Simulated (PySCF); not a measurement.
# BiN2H4 at 2 levels of theory: results, times and hardware

BiN2H4 has 7 atoms, and is taken here with a charge of +1 and with spin multiplicity 1. A run at the CAM-B3LYP level (74 basis functions) needed 3.8 s in PySCF, on 2 threads of an Intel Xeon 6975P-C (Granite Rapids), building on an earlier run. Every run below took under ten seconds.

Neighbour distances: Bi–N 2.06 Å, N–H 1.02 Å. Single points with forces, run with PySCF 2.14.0. Settings: Bi def2-SVP with ECP60, N def2-SVP, H def2-SVP (74 functions); density fitting; started from an earlier run. Each run used 2 threads of an Intel Xeon 6975P-C (Granite Rapids).

| Method | Energy (hartree) | HOMO–LUMO gap (eV) | Wall time |
| --- | --- | --- | --- |
| BLYP | −326.14232 | 2.63 | 3.9 s |
| CAM-B3LYP | −326.11463 | 6.81 | 3.8 s |

No cost ratio is given, because of a start from an earlier run.

The CAM-B3LYP run was launched with `OMP_NUM_THREADS=2 python run.py`.

Each time is the wall time of a single run on a host shared with other jobs, which makes it rough. Results belong to these settings; their convergence is not shown here.
